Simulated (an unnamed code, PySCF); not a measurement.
# C2H9NSi2: results and run times by method

C2H9NSi2 (SMILES C=C[SiH2]N[SiH3]) has 14 atoms, and is taken here as neutral and with spin multiplicity 1. A run at the CCSD(T)/def2-TZVPP level (303 basis functions) finished in 11 min in the unnamed code, on 4 threads of an Arm Neoverse V2.

Neighbour distances include: Si–N 1.72 to 1.73 Å, Si–C 1.86 Å, C–C 1.33 Å, Si–H 1.48 to 1.49 Å. Single points, computed with the unnamed code. Hardware for each run: 4 threads of an Arm Neoverse V2.

| Method | Basis | Energy (hartree) | Correlation energy (hartree) | HOMO–LUMO gap (eV) | Dipole (D) | Wall time | Notes |
| --- | --- | --- | --- | --- | --- | --- | --- |
| LDA | def2-TZVPP (303 functions) | −711.89712 | – | 4.34 | – | 1.4 s |  |
| revPBE-D4 | def2-TZVPP (303 functions) | −715.32187 | – | 4.53 | – | 2.2 s |  |
| B97M-V | def2-TZVPP (303 functions) | −715.30477 | – | 5.11 | – | 10 s |  |
| r²SCAN-D4 | def2-TZVPP (303 functions) | −715.32440 | – | 4.99 | 1.41 | 5.5 s | also forces |
| HSE06-D4 | def2-TZVPP (303 functions) | −715.03207 | – | 6.00 | – | 3.8 s |  |
| PBE0-D4 | def2-TZVPP (303 functions) | −715.05414 | – | 6.78 | – | 3.3 s |  |
| ωB97X-V | def2-TZVPP (303 functions) | −715.32830 | – | 11.34 | – | 9.0 s |  |
| B2PLYP | def2-TZVPP (303 functions) | −715.09824 | – | – | – | 6.5 s | 13 frozen orbitals |
| MP2 | def2-QZVPP (581 functions) | −714.26753 | −0.83987 | – | – | 27 s | 13 frozen orbitals |
| RPA@PBE | def2-TZVPP (303 functions) | −714.71643 | −1.37732 | – | – | 6.0 s | 13 frozen orbitals |
| CCSD(T) | def2-TZVPP (303 functions) | −714.28372 | −0.88109 | – | – | 11 min | 13 frozen orbitals |

With matching settings and hardware, B2PLYP/def2-TZVPP took about 4.7 times as long as LDA/def2-TZVPP, RPA@PBE/def2-TZVPP about 4.3 times and CCSD(T)/def2-TZVPP about 450 times. No ratio to LDA/def2-TZVPP is drawn for r²SCAN-D4/def2-TZVPP or MP2/def2-QZVPP, since the runs differ in settings.

Another geometry was used too. Neighbour distances include: Si–N 1.74 Å, Si–C 1.87 Å, C–C 1.34 Å, Si–H 1.49 to 1.50 Å. NMR calculations, computed with PySCF 2.14.0 (with in-house routines). Settings: pcSseg-1 (144 functions); density fitting. Hardware for each run: 1 thread of an Arm Neoverse N1.

| Method | Mean C shielding (ppm) | Mean H shielding (ppm) | HOMO–LUMO gap (eV) |
| --- | --- | --- | --- |
| PBE | 37.6 | 26.41 | 4.77 |
| B3LYP | 35.1 | 26.78 | 6.69 |

The CCSD(T)/def2-TZVPP run was launched with `dft run in.yaml --threads 4 --pin off --events-out ev --progress --plain --max-ram 10444MiB`.

Each time is the wall time of a single run on a host shared with other jobs, which makes it rough. The unnamed code was a development build of December 2026, and later builds may differ in speed. Unless noted, its times include a search for a lower state from other starts. Results belong to these settings; their convergence is not shown here.
